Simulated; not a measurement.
# BSiH2OCl: results and run times by method

BSiH2OCl has 6 atoms, and is taken here as neutral and with spin multiplicity 1. A run at the r²SCAN-D4/def2-SVP level (74 basis functions) took 2.4 s, on 1 thread of an AMD EPYC 7R43 (Zen 3). Every run below took under ten seconds.

Neighbour distances include: Si–Cl 2.61 Å, B–Cl 1.95 Å, Si–O 1.50 Å, B–Si 1.93 Å. Single points, computed with an electronic-structure code. Each one ran with 1 thread of an AMD EPYC 7R43 (Zen 3).
- r²SCAN-D4 (def2-SVP, 74 functions; no search from other starts): 2.4 s; energy −850.54886 hartree, HOMO–LUMO gap 4.66 eV
- HF (STO-3G, 30 functions): 0.41 s; energy −839.52862 hartree

No cost ratio is given, since the runs differ in settings.

The r²SCAN-D4/def2-SVP run was launched with `dft run input.yaml --threads 1 --pin off --max-ram 2610MiB --events-out events.jsonl --progress --plain --runs-dir runs`.

Each time is the wall time of a single run on a host shared with other jobs, which makes it rough. The program was a development build of December 2026, and later builds may differ in speed. Unless noted, its times include a search for a lower state from other starts. Results belong to these settings; their convergence is not shown here.
